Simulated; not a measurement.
# How long does r²SCAN take for CH4AgSSi?

CH4AgSSi has 8 atoms, and is taken here as neutral and with spin multiplicity 2. A run at the r²SCAN-D4/def2-SVP level (101 basis functions) needed 1.8 s, on 2 threads of an AMD EPYC 9B45 (Zen 5). Every run below took under ten seconds.

Neighbour distances include: Ag–S 2.42 Å, Ag–Si 2.43 Å, Si–C 1.93 Å, S–H 1.32 Å. Single points, run with an electronic-structure code. Settings: unrestricted. Each run used 2 threads of an AMD EPYC 9B45 (Zen 5).

| Method | Basis | Energy (hartree) | Wall time | Notes |
| --- | --- | --- | --- | --- |
| r²SCAN-D4 | def2-SVP (101 functions) | −874.84158 | 1.8 s | no search from other starts; core potential |
| HF | STO-3G (54 functions) | −5865.05782 | 8.7 s |  |

No ratio is drawn from the two times, since the runs differ in settings. ⟨S²⟩ of the unrestricted determinant reaches 1.65, against 0.75 for a pure spin state.

The r²SCAN-D4/def2-SVP run was launched with `dft run input.yaml --threads 2 --pin off --max-ram 4350MiB --events-out events.jsonl --progress --plain --runs-dir runs`.

Times are wall-clock times, each measured once on a host shared with other jobs, which makes it rough. The program was a development build of December 2026, and later builds may differ in speed. Unless noted, its times include a search for a lower state from other starts. Results belong to these settings; their convergence is not shown here.
